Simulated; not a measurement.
# The cost of calculations on CHBS

CHBS has 4 atoms, and is taken here as neutral and with spin multiplicity 5, which need not be its ground state. A run at the RPA@PBE/cc-pVDZ level (51 basis functions) needed 8.0 s, on 1 thread of an AMD EPYC 7B13 (Zen 3). Every run below took under a minute.

Neighbour distances: C–S 1.77 Å, B–S 1.83 Å, B–C 1.41 Å, C–H 1.08 Å. Single points, run with an electronic-structure code. Settings: cc-pVDZ (51 functions). Hardware for each run: 1 thread of an AMD EPYC 7B13 (Zen 3).

| Method | Energy (hartree) | Correlation energy (hartree) | Wall time | Notes |
| --- | --- | --- | --- | --- |
| PBE | −461.14554 | – | 4.8 s | unrestricted |
| r²SCAN | −461.34878 | – | 11 s | unrestricted |
| HF | −460.37331 | – | 2.1 s | unrestricted |
| B3LYP | −461.41595 | – | 2.2 s | unrestricted |
| PBE0 | −461.18578 | – | 2.4 s | unrestricted |
| ωB97M-V | −461.34193 | – | 16 s | unrestricted |
| B2PLYP | −461.18395 | – | 6.0 s | 7 frozen orbitals; unrestricted |
| MP2 | −460.62504 | −0.26178 | 3.2 s | 7 frozen orbitals; restricted open-shell |
| RPA@PBE | −460.82919 | −0.49289 | 8.0 s | 7 frozen orbitals; unrestricted |

No ratio to PBE is drawn for the higher levels, because of different settings or searches for a lower state.

The RPA@PBE run was launched with `dft run in.yaml --threads 1 --pin off --events-out ev --progress --plain --max-ram 2393MiB`.

Times are wall-clock times, each measured once on a shared host, where other jobs can slow it. The times of the program are those of a development build of December 2026. Unless noted, its times include a search for a lower state from other starts. The results hold for the settings shown, and need not be converged.
